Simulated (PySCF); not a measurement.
# NaB2H4O at 2 levels of theory: results, times and hardware

NaB2H4O has 8 atoms, and is taken here with a charge of +1 and with spin multiplicity 1. A run at the ωB97X-D3(BJ)/def2-TZVP level (149 basis functions) finished in 2.9 s in PySCF, on 1 thread of an Arm Neoverse V2. Every run below took under ten seconds.

Neighbour distances: Na–B 2.73 Å, B–O 1.30 to 1.35 Å, Na–H 2.37 to 2.40 Å, B–H 1.20 to 1.23 Å. Single points, computed with PySCF 2.14.0 (with in-house routines). Settings: density fitting. Hardware for each run: 1 thread of an Arm Neoverse V2.
- r²SCAN-D3(BJ) (def2-SV(P), 65 functions): 4.5 s; energy −289.20835 hartree, HOMO–LUMO gap 5.43 eV
- ωB97X-D3(BJ) (def2-TZVP, 149 functions): 2.9 s; energy −289.59569 hartree, HOMO–LUMO gap 10.55 eV

No cost ratio is given, since the runs differ in settings.

Times are wall-clock times, each measured once on a host shared with other jobs, which makes it rough. The results hold for the settings shown, and need not be converged.
